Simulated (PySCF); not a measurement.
# C2NdO2 at 4 levels of theory: results, times and hardware

C2NdO2 has 5 atoms, and is taken here with a charge of +3 and with spin multiplicity 1. A run at the PBE0 level (89 basis functions) took 3.1 s in PySCF, on 2 threads of an Arm Neoverse V1, building on an earlier run.

Neighbour distances: Nd–C 2.68 Å, C–O 1.12 Å. Single points with forces, run with PySCF 2.14.0. Settings: Nd lcecp-1-SVP with ECP49, C def2-SVP, O def2-SVP (89 functions); density fitting; 3 f electrons in the core, outside the multiplicity; started from an earlier run. Hardware for each run: 2 threads of an Arm Neoverse V1.

| Method | Energy (hartree) | HOMO–LUMO gap (eV) | Wall time |
| --- | --- | --- | --- |
| PBE | −258.84177 | 4.81 | 3.4 s |
| r²SCAN | −258.96217 | 5.65 | 4.7 s |
| CAM-B3LYP | −258.94426 | 9.97 | 4.4 s |
| PBE0 | −258.80998 | 7.39 | 3.1 s |

No ratio to PBE is drawn for r²SCAN, CAM-B3LYP or PBE0, because of a start from an earlier run.

The PBE0 run was launched with `OMP_NUM_THREADS=2 python run.py`.

Each time is the wall time of a single run on a host shared with other jobs, which makes it rough. The results hold for the settings shown, and need not be converged.
